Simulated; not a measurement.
# How long does CCSD(T) take for C5H9Al?

C5H9Al has 15 atoms, and is taken here as neutral and with spin multiplicity 1. A run at the CCSD(T)/def2-SVP level (133 basis functions) took 7.5 s, on 4 threads of an Intel Xeon Platinum 8375C (Ice Lake). Every run below took under ten seconds.

Neighbour distances: Al–C 2.01 to 2.25 Å, C–C 1.40 to 1.51 Å, Al–H 1.60 Å, C–H 1.10 to 1.11 Å. Single points, run with an electronic-structure code. Hardware for each run: 4 threads of an Intel Xeon Platinum 8375C (Ice Lake).

| Method | Basis | Energy (hartree) | Correlation energy (hartree) | Wall time | Notes |
| --- | --- | --- | --- | --- | --- |
| MP2 | def2-TZVPP (323 functions) | −437.46369 | −0.92892 | 5.4 s | 10 frozen orbitals |
| CCSD(T) | def2-SVP (133 functions) | −437.09612 | −0.85514 | 7.5 s | 10 frozen orbitals |

No cost ratio is given, since the runs differ in settings.

The CCSD(T)/def2-SVP run was launched with `dft run input.yaml --threads 4 --pin off --max-ram 7830MiB --events-out events.jsonl --progress --plain --runs-dir runs`.

Times are wall-clock times, each measured once on a host shared with other jobs, which makes it rough. The times of the program are those of a development build of December 2026. Unless noted, its times include a search for a lower state from other starts. Results belong to these settings; their convergence is not shown here.
